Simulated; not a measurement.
The cost of calculations on C5H6BF

C5H6BF (SMILES BC1=CC=CC1F) has 13 atoms, and is taken here as neutral and with spin multiplicity 1. A run at the r²SCAN-D4/def2-SVP level (128 basis functions) took 2.2 s, on 2 threads of an Intel Xeon at 2.7 GHz. Every run below took under ten seconds.

Neighbour distances include: C–F 1.37 Å, C–C 1.34 to 1.52 Å, B–C 1.53 Å, C–H 1.07 to 1.10 Å. Single points, run with an electronic-structure code. Each run used 2 threads of an Intel Xeon at 2.7 GHz.

Method     Basis                     Energy (hartree)  HOMO–LUMO gap (eV)  Wall time  Notes
r²SCAN-D4  def2-SVP (128 functions)  −318.34916        3.19                2.2 s      no search from other starts
HF         STO-3G (41 functions)     −312.85544        –                   0.28 s

No ratio is drawn from the two times, since the runs differ in settings.

The r²SCAN-D4/def2-SVP run was launched with:
    dft run input.yaml --threads 2 --pin off --max-ram 5220MiB --events-out events.jsonl --progress --plain --runs-dir runs

Each time is the wall time of a single run on a shared host, where other jobs can slow it. The program was a development build of December 2026, and later builds may differ in speed. Unless noted, its times include a search for a lower state from other starts. Results belong to these settings; their convergence is not shown here.
